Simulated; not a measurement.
CHPSnTe: results and run times by method

CHPSnTe (SMILES [TeH][C]1=[Sn]=[P]1) has 5 atoms, and is taken here as neutral and with spin multiplicity 1. A run at the r²SCAN-D4/def2-SVP level (89 basis functions) finished in 2.4 s, on 1 thread of an Arm Neoverse V2. Every run below took under ten seconds.

Neighbour distances include: Sn–P 2.44 Å, C–Te 2.06 Å, Sn–C 2.14 Å, C–P 1.72 Å. Single points, run with an electronic-structure code. Each run used 1 thread of an Arm Neoverse V2.

Method     Basis                    Energy (hartree)  Wall time  Notes
r²SCAN-D4  def2-SVP (89 functions)  −862.34001        2.4 s      no search from other starts; core potential
HF         STO-3G (69 functions)    −12885.24995      1.5 s

No cost ratio is given, since the runs differ in settings.

The r²SCAN-D4/def2-SVP run was launched with:
    dft run input.yaml --threads 1 --pin off --max-ram 2610MiB --events-out events.jsonl --progress --plain --runs-dir runs

Each time is the wall time of a single run on a shared host, where other jobs can slow it. The times of the program are those of a development build of December 2026. Unless noted, its times include a search for a lower state from other starts. The results hold for the settings shown, and need not be converged.
